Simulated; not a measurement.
# The cost of calculations on CH4ClSi

CH4ClSi (SMILES [CH2-][SiH2]Cl) has 7 atoms, and is taken here with a charge of −1 and with spin multiplicity 1. A run at the CCSD(T)/def2-TZVPPD level (204 basis functions) needed 48 s, on 2 threads of an Arm Neoverse V1.

Neighbour distances: Si–Cl 2.25 Å, Si–C 1.74 Å, Si–H 1.50 Å, C–H 1.09 Å. Single points, run with an electronic-structure code. Settings: def2-TZVPPD (204 functions). Hardware for each run: 2 threads of an Arm Neoverse V1.

| Method | Energy (hartree) | Correlation energy (hartree) | HOMO–LUMO gap (eV) | Wall time | Notes |
| --- | --- | --- | --- | --- | --- |
| PBE-D4 | −789.90350 | – | – | 2.2 s |  |
| r²SCAN-D4 | −790.21331 | – | – | 4.6 s |  |
| B3LYP-D4 | −790.34866 | – | – | 3.7 s |  |
| PBE0-D4 | −789.97345 | – | 4.24 | 3.2 s |  |
| ωB97M-V | −790.22322 | – | – | 11 s |  |
| CCSD(T) | −789.27063 | −0.57868 | – | 48 s | 11 frozen orbitals |

On like hardware and at like settings, r²SCAN-D4 took about 2.0 times as long as PBE-D4, ωB97M-V about 4.7 times and CCSD(T) about 21 times.

The CCSD(T) run was launched with `dft run in.yaml --threads 2 --pin off --events-out ev --progress --plain --max-ram 4352MiB`.

Times are wall-clock times, each measured once on a shared host, where other jobs can slow it. The program was a development build of December 2026, and later builds may differ in speed. Unless noted, its times include a search for a lower state from other starts. Results belong to these settings; their convergence is not shown here.
